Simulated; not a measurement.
# What r²SCAN and CCSD(T) cost for C7H4F2

C7H4F2 (SMILES Fc1ccc2c(c1)C2F) has 13 atoms, and is taken here as neutral and with spin multiplicity 1. A run at the CCSD(T)/def2-SVP level (146 basis functions) took 47 s, on 4 threads of an Arm Neoverse V1. Every run below took under a minute.

Neighbour distances: C–F 1.34 to 1.37 Å, C–C 1.36 to 1.48 Å, C–H 1.09 to 1.10 Å. Single points, run with an electronic-structure code. Each one ran with 4 threads of an Arm Neoverse V1.

| Method | Basis | Energy (hartree) | Correlation energy (hartree) | Wall time | Notes |
| --- | --- | --- | --- | --- | --- |
| MP2 | def2-TZVPP (335 functions) | −467.93192 | −1.58325 | 12 s | 9 frozen orbitals |
| CCSD(T) | def2-SVP (146 functions) | −467.15688 | −1.35012 | 47 s | 9 frozen orbitals |

No ratio is drawn from the two times, since the runs differ in settings.

Another geometry was used too. Neighbour distances: C–F 1.35 to 1.37 Å, C–C 1.36 to 1.48 Å, C–H 1.08 to 1.09 Å. Single point, computed with an electronic-structure code. Settings: def2-SVP (146 functions); no search from other starts. r²SCAN-D4 took 1.9 s on 4 threads of an Arm Neoverse V1. Result: energy −468.14602 hartree.

The CCSD(T)/def2-SVP run was launched with `dft run input.yaml --threads 4 --pin off --max-ram 7830MiB --events-out events.jsonl --progress --plain --runs-dir runs`.

Each time is the wall time of a single run on a shared host, where other jobs can slow it. The program was a development build of December 2026, and later builds may differ in speed. Unless noted, its times include a search for a lower state from other starts. Results belong to these settings; their convergence is not shown here.
